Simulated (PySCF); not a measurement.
What BLYP and PBE0 cost for C4H3F5O

C4H3F5O (SMILES FCC(F)(F)C1(F)OC1F) has 13 atoms, and is taken here as neutral and with spin multiplicity 1. An NMR calculation at the PBE0/pcSseg-1 level (185 basis functions) needed 25 s in PySCF, on 1 thread of an Intel Xeon Platinum 8488C (Sapphire Rapids).

Neighbour distances: C–F 1.34 to 1.36 Å, C–O 1.38 Å, C–C 1.47 to 1.53 Å, C–H 1.09 Å. NMR calculations, computed with PySCF 2.14.0 (with in-house routines). Settings: density fitting. Each one ran with 1 thread of an Intel Xeon Platinum 8488C (Sapphire Rapids).

Method     Basis                     Mean C shielding (ppm)  Mean H shielding (ppm)  HOMO–LUMO gap (eV)  Wall time  Notes
BLYP       pcSseg-1 (185 functions)  74.5                    26.48                   7.34                31 s
BHandHLYP  MINI (53 functions)       163.0                   25.50                   13.17               5.8 s      continuum solvent, acetonitrile; also field gradients
PBE0       pcSseg-1 (185 functions)  89.0                    26.48                   10.12               25 s       also field gradients

No ratio to BLYP/pcSseg-1 is drawn for BHandHLYP/MINI or PBE0/pcSseg-1, since the runs differ in settings.

Times are wall-clock times, each measured once on a host shared with other jobs, which makes it rough. The results hold for the settings shown, and need not be converged.
